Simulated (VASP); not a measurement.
# Timings for KZnI3: PBE and r²SCAN

The system is a crystal of composition KZnI3. A run at the r²SCAN level (5 atoms, 6×6×6 k mesh) needed 6.1 min in VASP, with 1 MPI rank on an Intel Xeon 6975P-C (Granite Rapids). Every run below took under ten minutes.

Cell: 5 atoms, space group P4mm, edges of 5.498, 5.498 and 7.129 Å, angles of 90°, 43.11 Å³ per atom. Single points with forces and stress, run with VASP 6.6.1. Settings: a 6×6×6 k mesh; no spin polarisation.

| Method | Basis | Gap (eV) | Pressure (GPa) | Largest force (eV/Å) | Wall time | Hardware | Notes |
| --- | --- | --- | --- | --- | --- | --- | --- |
| PBE | PAW (I, K_sv, Zn), 500 eV | none | 0.0 | 0.012 | 3.1 min | 1 MPI rank, Intel Xeon |  |
| r²SCAN | PAW (I, K_sv, Zn), 520 eV | 0.15 | −0.6 | 0.138 | 6.1 min | 1 MPI rank, Intel Xeon 6975P-C (Granite Rapids) | also fields on a grid |

No ratio is drawn from the two times, since the runs differ in hardware and settings. The time of r²SCAN includes a first step with PBE, which took 94 s. A busy host probably lengthened the run of r²SCAN.

Each step of the r²SCAN run was launched with `mpirun -np 1 vasp_std > vasp.out`.

Each time is the wall time of a single run on a host shared with other jobs, which makes it rough. Gaps are read on the k mesh, which can miss the band edges. The results hold for the settings shown, and need not be converged.
